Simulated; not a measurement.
# Timings for C7H4FN: HF and r²SCAN

C7H4FN (SMILES C#Cc1cc(F)ccn1) has 13 atoms, and is taken here as neutral and with spin multiplicity 1. A run at the r²SCAN-D4/def2-SVP level (146 basis functions) finished in 0.60 s, on 4 threads of an AMD EPYC 9R45 (Zen 5). Every run below took under ten seconds.

Neighbour distances: C–F 1.35 Å, C–N 1.32 to 1.33 Å, C–C 1.20 to 1.42 Å, C–H 1.05 to 1.08 Å. Single points, computed with an electronic-structure code. Hardware for each run: 4 threads of an AMD EPYC 9R45 (Zen 5).

| Method | Basis | Energy (hartree) | Wall time | Notes |
| --- | --- | --- | --- | --- |
| r²SCAN-D4 | def2-SVP (146 functions) | −423.12084 | 0.60 s | no search from other starts |
| HF | STO-3G (49 functions) | −415.81996 | 0.12 s |  |

No cost ratio is given, since the runs differ in settings.

The r²SCAN-D4/def2-SVP run was launched with `dft run input.yaml --threads 4 --pin off --max-ram 7830MiB --events-out events.jsonl --progress --plain --runs-dir runs`.

Times are wall-clock times, each measured once on a host shared with other jobs, which makes it rough. The times of the program are those of a development build of December 2026. Unless noted, its times include a search for a lower state from other starts. Results belong to these settings; their convergence is not shown here.
